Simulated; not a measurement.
CH2BF2: results and run times by method

CH2BF2 has 6 atoms, and is taken here with a charge of −1 and with spin multiplicity 1. A run at the CCSD(T)/def2-TZVPPD level (188 basis functions) finished in 62 s, on 2 threads of an Arm Neoverse V2. Every run below took under five minutes.

Neighbour distances: B–F 1.39 Å, B–C 1.45 Å, C–H 1.09 Å. Single points, computed with an electronic-structure code. Settings: def2-TZVPPD (188 functions). Hardware for each run: 2 threads of an Arm Neoverse V2.

Method     Energy (hartree)  Correlation energy (hartree)  HOMO–LUMO gap (eV)  Wall time  Notes
PBE-D4     −263.81263        –                             –                   1.5 s
r²SCAN-D4  −263.97139        –                             –                   3.4 s
B3LYP-D4   −264.11115        –                             –                   2.5 s
PBE0-D4    −263.82007        –                             3.71                2.1 s
ωB97M-V    −264.01762        –                             –                   8.0 s
CCSD(T)    −263.64564        −0.82695                      –                   62 s       4 frozen orbitals

At the same numerical settings on the same kind of machine, r²SCAN-D4 took about 2.2 times as long as PBE-D4, ωB97M-V about 5.3 times and CCSD(T) about 41 times. The highest filled level lies above zero in at least one run, where the extra charge is then held only by the finite basis.

The CCSD(T) run was launched with:
    dft run in.yaml --threads 2 --pin off --events-out ev --progress --plain --max-ram 4352MiB

Each time is the wall time of a single run on a host shared with other jobs, which makes it rough. The times of the program are those of a development build of December 2026. Unless noted, its times include a search for a lower state from other starts. The results hold for the settings shown, and need not be converged.
